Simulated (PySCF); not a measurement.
# C4H10N2OSi2: results and run times by method

C4H10N2OSi2 has 19 atoms, and is taken here as neutral and with spin multiplicity 1. An NMR calculation at the PBE0/pcSseg-1 level (217 basis functions) finished in 53 s in PySCF, on 1 thread of an Arm Neoverse V1. Every run below took under five minutes.

Neighbour distances include: Si–Si 2.53 Å, Si–O 1.65 Å, Si–N 1.73 to 1.75 Å, Si–C 1.84 Å. NMR calculations, computed with PySCF 2.14.0 (with in-house routines). Settings: pcSseg-1 (217 functions); density fitting. Hardware for each run: 1 thread of an Arm Neoverse V1.

| Method | Mean C shielding (ppm) | Mean H shielding (ppm) | HOMO–LUMO gap (eV) | Wall time | Notes |
| --- | --- | --- | --- | --- | --- |
| PBE0 | 116.6 | 28.57 | 6.85 | 53 s | continuum solvent, cyclohexane; also field gradients |
| ωB97X-D | 116.9 | 28.81 | 10.54 | 68 s |  |

No cost ratio is given, since the runs differ in settings.

Each time is the wall time of a single run on a host shared with other jobs, which makes it rough. Results belong to these settings; their convergence is not shown here.
